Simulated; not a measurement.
C5H5N3 at 2 levels of theory: results, times and hardware

C5H5N3 (SMILES C=Nc1cccnn1) has 13 atoms, and is taken here as neutral and with spin multiplicity 1. A run at the r²SCAN-D4/def2-SVP level (137 basis functions) needed 1.6 s, on 4 threads of an Arm Neoverse V2. Every run below took under ten seconds.

Neighbour distances: N–N 1.29 Å, C–N 1.26 to 1.37 Å, C–C 1.37 to 1.41 Å, C–H 1.08 to 1.09 Å. Single points, run with an electronic-structure code. Each run used 4 threads of an Arm Neoverse V2.

Method     Basis                     Energy (hartree)  Wall time  Notes
r²SCAN-D4  def2-SVP (137 functions)  −357.25675        1.6 s      no search from other starts
HF         STO-3G (45 functions)     −351.03958        0.14 s

No cost ratio is given, since the runs differ in settings.

The r²SCAN-D4/def2-SVP run was launched with:
    dft run input.yaml --threads 4 --pin off --max-ram 7830MiB --events-out events.jsonl --progress --plain --runs-dir runs

Times are wall-clock times, each measured once on a host shared with other jobs, which makes it rough. The times of the program are those of a development build of December 2026. Unless noted, its times include a search for a lower state from other starts. Results belong to these settings; their convergence is not shown here.
